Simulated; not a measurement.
# Li63S32 at 2 levels of theory: results, times and hardware

The system is a supercell of composition Li63S32 with a charge of +1 per cell. A run at the HSE06 level (95 atoms, 1×1×1 shifted k mesh) needed 3.2 min, on one NVIDIA H100 GPU and 2 threads of an AMD EPYC 7R13 (Zen 3). Every run below took under five minutes.

Cell: 95 atoms, edges of 11.314 Å, angles of 90°, 15.24 Å³ per atom. Single point with forces, populations and analysis of states, computed with an electronic-structure code. Settings: plane waves to 420 eV with PAW; a 1×1×1 shifted k mesh; no spin polarisation; symmetry off. HSE06 took 3.2 min on one NVIDIA H100 GPU and 2 threads of an AMD EPYC 7R13 (Zen 3). Result: largest force 0.041 eV/Å.

At one k point in this cell, the results of HSE06 may be off. A busy host probably lengthened the run of HSE06.

Starting cell: 95 atoms, edges of 11.314 Å, angles of 90°, 15.24 Å³ per atom. Its atoms' positions may differ from those above. Relaxation of the atoms, run with an electronic-structure code. Further output: populations. Settings: plane waves to 420 eV with PAW; a 1×1×1 shifted k mesh; no spin polarisation; symmetry off. PBEsol took 57 s on one NVIDIA H100 GPU and 2 threads of an AMD EPYC 7R13 (Zen 3). Result: no gap.

A busy host probably lengthened the run of PBEsol.

The HSE06 run was launched with `dft run in.yaml --threads 2 --pin off --max-ram 30400MiB --runs-dir r --events-out ev --progress --plain --backend cuda --devices 0, --max-vram 18GiB`.

Each time is the wall time of a single run on a host shared with other jobs, which makes it rough. Other jobs may have used the GPU too. The times of the program are those of a development build of December 2026. The 1×1×1 mesh is coarse, and a denser one would cost more. Results belong to these settings; their convergence is not shown here.
